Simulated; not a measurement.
The cost of calculations on C2H10BNSi2

C2H10BNSi2 (SMILES B[SiH2]N[SiH2]C=C) has 16 atoms, and is taken here as neutral and with spin multiplicity 1. A run at the r²SCAN-D4/def2-SVP level (142 basis functions) finished in 3.9 s, on 2 threads of an Arm Neoverse V2.

Neighbour distances include: Si–N 1.72 to 1.75 Å, Si–C 1.88 Å, B–Si 1.96 Å, C–C 1.32 Å. Single points, computed with an electronic-structure code. Each one ran with 2 threads of an Arm Neoverse V2.

Method     Basis                     Energy (hartree)  HOMO–LUMO gap (eV)  Wall time  Notes
r²SCAN-D4  def2-SVP (142 functions)  −740.32570        2.91                3.9 s      no search from other starts
HF         STO-3G (48 functions)     −729.92524        –                   0.28 s

No ratio is drawn from the two times, since the runs differ in settings.

The r²SCAN-D4/def2-SVP run was launched with:
    dft run input.yaml --threads 2 --pin off --max-ram 5220MiB --events-out events.jsonl --progress --plain --runs-dir runs

Times are wall-clock times, each measured once on a host shared with other jobs, which makes it rough. The times of the program are those of a development build of December 2026. Unless noted, its times include a search for a lower state from other starts. The results hold for the settings shown, and need not be converged.
